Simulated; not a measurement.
# What r²SCAN and CCSD(T) cost for CBrFSi

CBrFSi (SMILES FC#[Si]Br) has 4 atoms, and is taken here as neutral and with spin multiplicity 1. A run at the CCSD(T)/def2-TZVPP level (152 basis functions) took 28 s, on 1 thread of an Intel Xeon 6975P-C (Granite Rapids). Every run below took under a minute.

Neighbour distances: Si–Br 2.22 Å, Si–C 1.73 Å, C–F 1.35 Å. Single points, computed with an electronic-structure code. Each one ran with 1 thread of an Intel Xeon 6975P-C (Granite Rapids).

| Method | Basis | Energy (hartree) | Wall time | Notes |
| --- | --- | --- | --- | --- |
| r²SCAN-D4 | def2-SVP (78 functions) | −3000.84899 | 0.94 s | no search from other starts |
| HF | STO-3G (37 functions) | −2965.51424 | 0.20 s |  |

No cost ratio is given, since the runs differ in settings.

Another geometry was used too. Neighbour distances: Si–Br 2.28 Å, Si–C 1.72 Å, C–F 1.28 Å. Single point, computed with an electronic-structure code. Settings: def2-TZVPP (152 functions). CCSD(T) (16 frozen orbitals) took 28 s on 1 thread of an Intel Xeon 6975P-C (Granite Rapids). Result: energy −2999.42369 hartree, correlation energy −0.82688 hartree.

The CCSD(T)/def2-TZVPP run was launched with `dft run input.yaml --threads 1 --pin off --max-ram 2610MiB --events-out events.jsonl --progress --plain --runs-dir runs`.

Each time is the wall time of a single run on a host shared with other jobs, which makes it rough. The program was a development build of December 2026, and later builds may differ in speed. Unless noted, its times include a search for a lower state from other starts. The results hold for the settings shown, and need not be converged.
